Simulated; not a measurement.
# What PBE and PBE0 cost for GeH3Cl3

GeH3Cl3 has 7 atoms, and is taken here as neutral and with spin multiplicity 1. A geometry optimisation at the PBE0-D4/def2-SVP level (101 basis functions) took 20 s, on 2 threads of an Intel Xeon 6975P-C (Granite Rapids). Every run below took under a minute.

Neighbour distances at the start: Ge–Cl 2.15 Å, Ge–H 1.52 to 1.54 Å, Cl–H 1.33 Å. No bond of normal length joins GeH2Cl2 and HCl, which come within 1.86 Å. Geometry optimisation, run with an electronic-structure code. Settings: def2-SVP (101 functions). PBE0-D4 took 20 s on 2 threads of an Intel Xeon 6975P-C (Granite Rapids). Result: energy −3458.07702 hartree, dipole 2.93 D.

Neighbour distances at the start: Ge–Cl 2.17 Å, Ge–H 1.54 to 1.55 Å, Cl–H 1.34 Å. No bond of normal length joins GeH2Cl2 and HCl, which come within 1.87 Å. Geometry optimisation, computed with an electronic-structure code. Settings: def2-SVP (101 functions). PBE took 54 s on 2 threads of an Arm Neoverse V1. Result: energy −3457.90067 hartree, dipole 0.69 D.

The PBE0-D4 run was launched with `dft run input.yaml --threads 2 --pin off --max-ram 3072MiB --backend cpu --events-out ev --progress --plain --runs-dir out`.

Times are wall-clock times, each measured once on a host shared with other jobs, which makes it rough. The times of the program are those of a development build of December 2026. Unless noted, its times include a search for a lower state from other starts. Results belong to these settings; their convergence is not shown here.
